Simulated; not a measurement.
# CuB6 at 3 levels of theory: results, times and hardware

CuB6 has 7 atoms, and is taken here with a charge of −1 and with spin multiplicity 3, which need not be its ground state. A run at the PBE0-D4/def2-TZVPD level (270 basis functions) finished in 50 s, on 4 threads of an Intel Xeon Platinum 8259CL (Cascade Lake).

Neighbour distances: Cu–B 1.89 to 2.21 Å, B–B 1.52 to 1.89 Å. Single points, run with an electronic-structure code. Settings: def2-TZVPD (270 functions); unrestricted; no search from other starts. Each run used 4 threads of an Intel Xeon Platinum 8259CL (Cascade Lake).

| Method | Energy (hartree) | Wall time | Notes |
| --- | --- | --- | --- |
| PBE-D4 | −1789.04950 | 15 s | started from an earlier run |
| r²SCAN-D4 | −1789.40716 | 50 s | started from an earlier run |
| PBE0-D4 | −1789.05323 | 50 s |  |

No ratio to PBE-D4 is drawn for r²SCAN-D4 or PBE0-D4, because of different settings or a start from an earlier run. The highest filled level lies above zero in at least one run, where the extra charge is then held only by the finite basis.

The PBE0-D4 run was launched with `dft run in.yaml --threads 4 --pin off --events-out ev --progress --plain --max-ram 4787MiB`.

Each time is the wall time of a single run on a shared host, where other jobs can slow it. The times of the program are those of a development build of December 2026. Results belong to these settings; their convergence is not shown here.
